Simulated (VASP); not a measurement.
# CeN at 4 levels of theory: results, times and hardware

The system is a crystal of composition CeN. A run at the HSE06 level (2 atoms, 5×5×5 k mesh) needed 44 min in VASP, with 1 MPI rank on an Intel Xeon.

Cell: 2 atoms, space group Fm-3m, edges of 3.543 Å, angles of 60°, 15.73 Å³ per atom. Single points with populations, computed with VASP 6.6.1. Settings: plane waves to 520 eV with PAW (Ce, N); spin-polarised.
- PBE (9×9×9 mesh): 57 s with 1 MPI rank on an AMD EPYC 9R45 (Zen 5); no gap, pressure 3.7 GPa, net moment 0.09 μB
- r²SCAN (11×11×11 mesh; also field gradients): 5.7 min with 1 MPI rank on an Intel Xeon Platinum 8488C (Sapphire Rapids); no gap, pressure 2.6 GPa, net moment 0.00 μB
- HSE06 (5×5×5 mesh; also fields on a grid): 44 min with 1 MPI rank on an Intel Xeon; no gap, pressure 13.7 GPa, net moment 0.90 μB
- PBE0 (5×5×5 mesh; also fields on a grid): 73 min with 1 MPI rank on an Intel Xeon Platinum 8259CL (Cascade Lake); no gap, pressure −4.5 GPa, net moment 0.23 μB

No ratio to PBE is drawn for r²SCAN, HSE06 or PBE0, since the runs differ in hardware and settings. The times of r²SCAN, HSE06 and PBE0 include a first step with PBE, which took 68 s, 22 s and 39 s.

Each step of the HSE06 run was launched with `mpirun -np 1 vasp_std > vasp.out`.

Each time is the wall time of a single run on a shared host, where other jobs can slow it. Some runs may not have reached the lowest state. The results hold for the settings shown, and need not be converged.
